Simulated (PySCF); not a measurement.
C4H8GeO: results and run times by method

C4H8GeO (SMILES [GeH3][O]C1=CCC1) has 14 atoms, and is taken here as neutral and with spin multiplicity 1. An NMR calculation at the PBE0/def2-TZVP level (251 basis functions) needed 41 s in PySCF, on 1 thread of an Arm Neoverse V1.

Neighbour distances include: Ge–O 1.76 Å, C–O 1.34 Å, C–C 1.33 to 1.55 Å, Ge–H 1.49 to 1.50 Å. NMR calculations, computed with PySCF 2.14.0 (with in-house routines). Settings: density fitting. Each one ran with 1 thread of an Arm Neoverse V1.

Method  Basis                      Mean C shielding (ppm)  Mean H shielding (ppm)  HOMO–LUMO gap (eV)  Wall time
BP86    6-311G** (182 functions)   107.1                   28.25                   4.43                36 s
PBE0    def2-TZVP (251 functions)  109.5                   28.25                   6.53                41 s

No cost ratio is given, since the runs differ in settings.

Times are wall-clock times, each measured once on a shared host, where other jobs can slow it. Results belong to these settings; their convergence is not shown here.
